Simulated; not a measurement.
# The cost of calculations on B2H3

B2H3 has 5 atoms, and is taken here as neutral and with spin multiplicity 2. A run at the CCSD(T)/def2-TZVPD level (101 basis functions) finished in 2.0 s, on 4 threads of an Arm Neoverse V2, building on an earlier run. Every run below took under ten seconds.

Neighbour distances: B–B 1.56 Å, B–H 1.18 to 1.20 Å. Single points, run with an electronic-structure code. Settings: unrestricted; no search from other starts. Each run used 4 threads of an Arm Neoverse V2.

| Method | Basis | Energy (hartree) | Correlation energy (hartree) | Dipole (D) | Wall time | Notes |
| --- | --- | --- | --- | --- | --- | --- |
| LDA | def2-TZVP (80 functions) | −50.78805 | – | – | 0.25 s | started from an earlier run |
| PBE-D4 | def2-TZVP (80 functions) | −51.30979 | – | 1.31 | 0.45 s | started from an earlier run; also forces |
| B97M-V | def2-TZVP (80 functions) | −51.42729 | – | – | 1.2 s | started from an earlier run |
| r²SCAN-D4 | def2-TZVP (80 functions) | −51.36652 | – | – | 0.80 s | started from an earlier run |
| HF | 6-31G (24 functions) | −50.99881 | – | – | 0.05 s |  |
| BHLYP-D4 | def2-TZVP (80 functions) | −51.38366 | – | – | 0.40 s | started from an earlier run |
| LC-ωPBE | def2-TZVP (80 functions) | −51.35571 | – | – | 0.50 s | started from an earlier run |
| ωB97M-V | def2-TZVP (80 functions) | −51.36406 | – | – | 1.1 s | started from an earlier run |
| MP2 | def2-TZVP (80 functions) | −51.20870 | −0.17283 | – | 0.15 s | 2 frozen orbitals; started from an earlier run |
| RPA@PBE | def2-TZVP (80 functions) | −51.38311 | −0.36638 | – | 0.45 s | 2 frozen orbitals; started from an earlier run |
| CCSD(T) | def2-TZVPD (101 functions) | −51.25006 | −0.21414 | – | 2.0 s | 2 frozen orbitals; started from an earlier run |

No ratio to PBE-D4/def2-TZVP is drawn for the higher levels, since the runs differ in settings.

The CCSD(T)/def2-TZVPD run was launched with `dft run in.yaml --threads 4 --pin off --events-out ev --progress --plain --max-ram 3916MiB`.

Times are wall-clock times, each measured once on a shared host, where other jobs can slow it. The program was a development build of December 2026, and later builds may differ in speed. The results hold for the settings shown, and need not be converged.
